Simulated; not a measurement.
# The cost of calculations on C2H7BFN

C2H7BFN has 12 atoms, and is taken here as neutral and with spin multiplicity 1. A run at the CCSD(T)/def2-TZVPP level (253 basis functions) took 2.8 min, on 4 threads of an Arm Neoverse V1. Every run below took under five minutes.

Neighbour distances include: C–F 1.37 Å, C–N 1.50 Å, B–N 1.64 Å, C–C 1.49 Å. Single points, computed with an electronic-structure code. Hardware for each run: 4 threads of an Arm Neoverse V1.

| Method | Basis | Energy (hartree) | Correlation energy (hartree) | HOMO–LUMO gap (eV) | Dipole (D) | Wall time | Notes |
| --- | --- | --- | --- | --- | --- | --- | --- |
| BLYP-D4 | def2-TZVPP (253 functions) | −259.89185 | – | 5.78 | – | 2.1 s |  |
| revPBE-D4 | def2-TZVPP (253 functions) | −259.90701 | – | 5.87 | – | 1.9 s |  |
| B97M-V | def2-TZVPP (253 functions) | −259.93150 | – | 6.45 | – | 8.5 s |  |
| r²SCAN-D4 | def2-TZVPP (253 functions) | −259.82813 | – | 6.86 | 3.51 | 4.7 s | also forces |
| HSE06-D4 | def2-TZVPP (253 functions) | −259.66593 | – | 7.34 | – | 2.9 s |  |
| PBE0-D4 | def2-TZVPP (253 functions) | −259.68023 | – | 8.12 | – | 2.6 s |  |
| ωB97X-V | def2-TZVPP (253 functions) | −259.88920 | – | 12.41 | – | 7.5 s |  |
| PBE-QIDH | def2-TZVPP (253 functions) | −259.63899 | – | – | – | 5.5 s | 5 frozen orbitals |
| MP2 | def2-QZVPP (495 functions) | −259.47053 | −0.98816 | – | – | 25 s | 5 frozen orbitals |
| RPA@PBE | def2-TZVPP (253 functions) | −259.90877 | −1.49027 | – | – | 5.0 s | 5 frozen orbitals |
| CCSD(T) | def2-TZVPP (253 functions) | −259.46411 | −0.99350 | – | – | 2.8 min | 5 frozen orbitals |

On like hardware and at like settings, PBE-QIDH/def2-TZVPP took about 2.6 times as long as BLYP-D4/def2-TZVPP, RPA@PBE/def2-TZVPP about 2.3 times and CCSD(T)/def2-TZVPP about 77 times. No ratio to BLYP-D4/def2-TZVPP is drawn for r²SCAN-D4/def2-TZVPP or MP2/def2-QZVPP, since the runs differ in settings.

The CCSD(T)/def2-TZVPP run was launched with `dft run in.yaml --threads 4 --pin off --events-out ev --progress --plain --max-ram 10444MiB`.

Times are wall-clock times, each measured once on a shared host, where other jobs can slow it. The program was a development build of December 2026, and later builds may differ in speed. Unless noted, its times include a search for a lower state from other starts. Results belong to these settings; their convergence is not shown here.
